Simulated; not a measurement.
# Li3Si2 at 4 levels of theory: results, times and hardware

Li3Si2 has 5 atoms, and is taken here with a charge of +1 and with spin multiplicity 1. A run at the CCSD(T)/def2-TZVPP level (141 basis functions) took 6.0 s, on 4 threads of an Arm Neoverse V1, building on an earlier run. Every run below took under ten seconds.

Neighbour distances: Si–Si 2.26 Å, Li–Si 2.44 to 2.53 Å, Li–Li 3.06 Å. Single points, run with an electronic-structure code. Each run used 4 threads of an Arm Neoverse V1.
- PBE-D4 (def2-TZVP, 116 functions; no search from other starts; started from an earlier run): 0.85 s; energy −601.01460 hartree, HOMO–LUMO gap 1.11 eV
- r²SCAN-D4 (def2-TZVP, 116 functions; no search from other starts; started from an earlier run): 1.9 s; energy −601.30107 hartree, HOMO–LUMO gap 1.31 eV
- PBE0-D4 (def2-TZVP, 116 functions): 1.0 s; energy −601.07141 hartree, HOMO–LUMO gap 2.63 eV
- CCSD(T) (def2-TZVPP, 141 functions; 10 frozen orbitals; no search from other starts; started from an earlier run): 6.0 s; energy −600.42937 hartree, correlation energy −0.40036 hartree

No ratio to PBE-D4/def2-TZVP is drawn for r²SCAN-D4/def2-TZVP, PBE0-D4/def2-TZVP or CCSD(T)/def2-TZVPP, because of different settings or a start from an earlier run.

The CCSD(T)/def2-TZVPP run was launched with `dft run in.yaml --threads 4 --pin off --events-out ev --progress --plain --max-ram 3916MiB`.

Each time is the wall time of a single run on a shared host, where other jobs can slow it. The times of the program are those of a development build of December 2026. Unless noted, its times include a search for a lower state from other starts. Results belong to these settings; their convergence is not shown here.
